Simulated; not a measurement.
# Timings for CH2ClGe: r²SCAN and PBE0

CH2ClGe has 5 atoms, and is taken here with a charge of +1 and with spin multiplicity 3, which need not be its ground state. A run at the PBE0/def2-TZVPD level (155 basis functions) took 15 s, on 1 thread of an Intel Xeon 6975P-C (Granite Rapids). Every run below took under a minute.

Neighbour distances: Ge–Cl 2.38 Å, Ge–C 1.98 Å, C–Cl 1.84 Å, C–H 1.10 Å. Single point, computed with an electronic-structure code. Settings: def2-TZVPD (155 functions); unrestricted. PBE0 took 15 s on 1 thread of an Intel Xeon 6975P-C (Granite Rapids). Result: energy −2575.67145 hartree.

Another geometry was used too. Neighbour distances: Ge–Cl 2.25 Å, Ge–C 2.01 Å, C–Cl 1.83 Å, C–H 1.09 Å. Single point, run with an electronic-structure code. Settings: def2-SVP (74 functions); unrestricted; no search from other starts. r²SCAN-D4 took 2.2 s on 1 thread of an Intel Xeon 6975P-C (Granite Rapids). Result: energy −2575.59673 hartree.

The PBE0/def2-TZVPD run was launched with `dft run input.yaml --threads 1 --pin off --max-ram 2610MiB --events-out events.jsonl --progress --plain --runs-dir runs`.

Times are wall-clock times, each measured once on a host shared with other jobs, which makes it rough. The times of the program are those of a development build of December 2026. Unless noted, its times include a search for a lower state from other starts. The results hold for the settings shown, and need not be converged.
